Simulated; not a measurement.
# C16H10O4S2 at 2 levels of theory: results, times and hardware

C16H10O4S2 (SMILES Sc1ccc(-c2ccc(-c3ccc(-c4ccc(S)o4)o3)o2)o1) has 32 atoms, and is taken here as neutral and with spin multiplicity 3, which need not be its ground state. A run at the PBE0-D4/def2-TZVP level (754 basis functions) finished in 8.0 s, on one NVIDIA H100 GPU and 2 threads of an AMD EPYC 7R13 (Zen 3).

Neighbour distances include: C–S 1.75 Å, C–O 1.37 to 1.38 Å, C–C 1.38 to 1.43 Å, S–H 1.37 Å. Single points, computed with an electronic-structure code. Settings: def2-TZVP (754 functions); unrestricted; no search from other starts; density fitting. Each one ran with one NVIDIA H100 GPU and 2 threads of an AMD EPYC 7R13 (Zen 3).
- PBE-D4 (started from an earlier run): 5.5 s; energy −1711.88151 hartree
- PBE0-D4: 8.0 s; energy −1711.94973 hartree

No ratio is drawn from the two times, since the runs differ in settings.

The PBE0-D4 run was launched with `dft run in.yaml --threads 2 --pin off --events-out ev --progress --plain --max-ram 31744MiB --backend cuda --devices 0, --max-vram 18GiB`.

Times are wall-clock times, each measured once on a shared host, where other jobs can slow it. Other jobs may have used the GPU too. The times of the program are those of a development build of December 2026. Results belong to these settings; their convergence is not shown here.
